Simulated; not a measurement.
# CH2FInSi at 3 levels of theory: results, times and hardware

CH2FInSi (SMILES F[SiH]=[CH][In]) has 6 atoms, and is taken here as neutral and with spin multiplicity 1. A run at the CCSD(T)/def2-TZVP level (161 basis functions) finished in 19 s, on 2 threads of an Intel Xeon 6975P-C (Granite Rapids).

Neighbour distances include: In–C 2.23 Å, Si–F 1.62 Å, Si–C 1.69 Å, Si–H 1.48 Å. Single points, run with an electronic-structure code. Settings: core potential. Hardware for each run: 2 threads of an Intel Xeon 6975P-C (Granite Rapids).
- PBE0 (def2-TZVPD, 194 functions; also forces): 3.6 s; energy −618.59779 hartree, HOMO–LUMO gap 4.33 eV, dipole 1.46 D
- CCSD(T) (def2-TZVP, 161 functions; 11 frozen orbitals): 19 s; energy −617.52781 hartree, correlation energy −0.83190 hartree

No ratio is drawn from the two times, since the runs differ in settings.

Another geometry was used too. Neighbour distances include: In–C 2.28 Å, Si–F 1.64 Å, Si–C 1.75 Å, Si–H 1.45 Å. Single point, computed with an electronic-structure code. Settings: def2-SVP (82 functions); no search from other starts; core potential. r²SCAN-D4 took 0.70 s on 2 threads of an Intel Xeon 6975P-C (Granite Rapids). Result: energy −618.55376 hartree, HOMO–LUMO gap 3.27 eV.

The CCSD(T)/def2-TZVP run was launched with `dft run input.yaml --threads 2 --pin off --max-ram 4350MiB --events-out events.jsonl --progress --plain --runs-dir runs`.

Each time is the wall time of a single run on a shared host, where other jobs can slow it. The times of the program are those of a development build of December 2026. Unless noted, its times include a search for a lower state from other starts. The results hold for the settings shown, and need not be converged.
